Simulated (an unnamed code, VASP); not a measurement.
# Be17: results and run times by method

The system is a supercell of composition Be17. A relaxation of the atoms at the r²SCAN level (17 atoms, 5×5×3 k mesh) took 3.6 min in the unnamed code, on 2 threads of an Intel Xeon Platinum 8259CL (Cascade Lake).

Starting cell: 17 atoms, edges of 4.580, 3.966 and 7.177 Å, angles of 90°, 7.67 Å³ per atom. Relaxation of the atoms, run with the unnamed code. Settings: plane waves to 500 eV with PAW; a 5×5×3 k mesh; no spin polarisation. r²SCAN took 3.6 min on 2 threads of an Intel Xeon Platinum 8259CL (Cascade Lake). Result: no gap.

Cell: 17 atoms, edges of 4.580, 3.966 and 7.177 Å, angles of 90°, 7.67 Å³ per atom. Its atoms' positions may differ from those above. Single point with forces and stress, run with VASP 6.6.1. Settings: plane waves to 520 eV with PAW (Be); a 3×3×2 k mesh; no spin polarisation; PBEsol. Result: no gap, pressure 11.6 GPa, largest force 0.030 eV/Å.

The r²SCAN run was launched with `dft run input.yaml --threads 2 --pin off --max-ram 5120MiB --backend cpu --events-out ev --progress --plain --runs-dir out`.

Times are wall-clock times, each measured once on a host shared with other jobs, which makes it rough. The times of the unnamed code are those of a development build of December 2026. The 3×3×2 mesh is coarse, and a denser one would cost more. Results belong to these settings; their convergence is not shown here.
